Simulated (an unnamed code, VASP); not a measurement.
# How long does r²SCAN take for HfTl2Sb2?

The system is a crystal of composition HfTl2Sb2. A relaxation of cell and atoms at the r²SCAN+rVV10 level (5 atoms, 6×6×2 k mesh) finished in 56 min in VASP, with 1 MPI rank on an AMD EPYC (Zen 5).

Starting cell: 5 atoms, space group P-3m1, edges of 4.125, 4.125 and 9.917 Å, angles of 90°, 90° and 120°, 29.23 Å³ per atom. Relaxation of cell and atoms, run with VASP 6.6.1. Settings: plane waves to 550 eV with PAW (Hf_pv, Sb, Tl_d); a 6×6×2 k mesh; no spin polarisation. r²SCAN+rVV10 took 56 min with 1 MPI rank on an AMD EPYC (Zen 5). Result: relaxed volume 30.09 Å³/atom, no gap.

The time of r²SCAN+rVV10 includes a first relaxation with PBE, which took 6.0 min.

Starting cell: 10 atoms, space group P1, edges of 8.200, 4.207 and 9.835 Å, angles of 89.9°, 88.7° and 120.5°, 29.21 Å³ per atom. Relaxation of cell and atoms, run with the unnamed code. Settings: plane waves to 420 eV with PAW; a 6×6×2 k mesh; no spin polarisation; PBEsol. Result: relaxed volume 29.12 Å³/atom, no gap.

Each step of the r²SCAN+rVV10 run was launched with `mpirun -np 1 vasp_std > vasp.out`.

Times are wall-clock times, each measured once on a shared host, where other jobs can slow it. The unnamed code was a development build of December 2026. The results hold for the settings shown, and need not be converged.
